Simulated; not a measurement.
# How long does CCSD(T) take for CH7NSeSi?

CH7NSeSi (SMILES NC[Se][SiH3]) has 11 atoms, and is taken here as neutral and with spin multiplicity 1. A run at the CCSD(T)/def2-TZVPP level (250 basis functions) needed 3.2 min, on 4 threads of an Arm Neoverse V2. Every run below took under five minutes.

Neighbour distances include: Si–Se 2.28 Å, C–Se 1.97 Å, C–N 1.44 Å, Si–H 1.48 to 1.49 Å. Single points, run with an electronic-structure code. Each run used 4 threads of an Arm Neoverse V2.

| Method | Basis | Energy (hartree) | Correlation energy (hartree) | HOMO–LUMO gap (eV) | Dipole (D) | Wall time | Notes |
| --- | --- | --- | --- | --- | --- | --- | --- |
| LDA | def2-TZVPP (250 functions) | −2782.73492 | – | 4.39 | – | 1.4 s |  |
| revPBE-D4 | def2-TZVPP (250 functions) | −2787.91074 | – | 4.51 | – | 2.3 s |  |
| B97M-V | def2-TZVPP (250 functions) | −2787.65087 | – | 5.05 | – | 11 s |  |
| r²SCAN-D4 | def2-TZVPP (250 functions) | −2788.08021 | – | 4.99 | 2.79 | 6.0 s | also forces |
| HSE06-D4 | def2-TZVPP (250 functions) | −2787.65104 | – | 5.71 | – | 3.7 s |  |
| PBE0-D4 | def2-TZVPP (250 functions) | −2787.66081 | – | 6.48 | – | 3.6 s |  |
| r²SCAN0-D4 | def2-TZVPP (250 functions) | −2788.05995 | – | 6.82 | – | 6.0 s |  |
| B2PLYP | def2-TZVPP (250 functions) | −2787.58775 | – | – | – | 6.5 s | 16 frozen orbitals |
| MP2 | def2-QZVPP (483 functions) | −2786.42433 | −1.13588 | – | – | 27 s | 16 frozen orbitals |
| RPA@PBE | def2-TZVPP (250 functions) | −2786.48473 | −1.31398 | – | – | 6.0 s | 16 frozen orbitals |
| CCSD(T) | def2-TZVPP (250 functions) | −2786.09779 | −0.87020 | – | – | 3.2 min | 16 frozen orbitals |

On like hardware and at like settings, B2PLYP/def2-TZVPP took about 4.6 times as long as LDA/def2-TZVPP, RPA@PBE/def2-TZVPP about 4.3 times and CCSD(T)/def2-TZVPP about 130 times. No ratio to LDA/def2-TZVPP is drawn for r²SCAN-D4/def2-TZVPP or MP2/def2-QZVPP, since the runs differ in settings.

Times are wall-clock times, each measured once on a host shared with other jobs, which makes it rough. The program was a development build of December 2026, and later builds may differ in speed. Unless noted, its times include a search for a lower state from other starts. The results hold for the settings shown, and need not be converged.
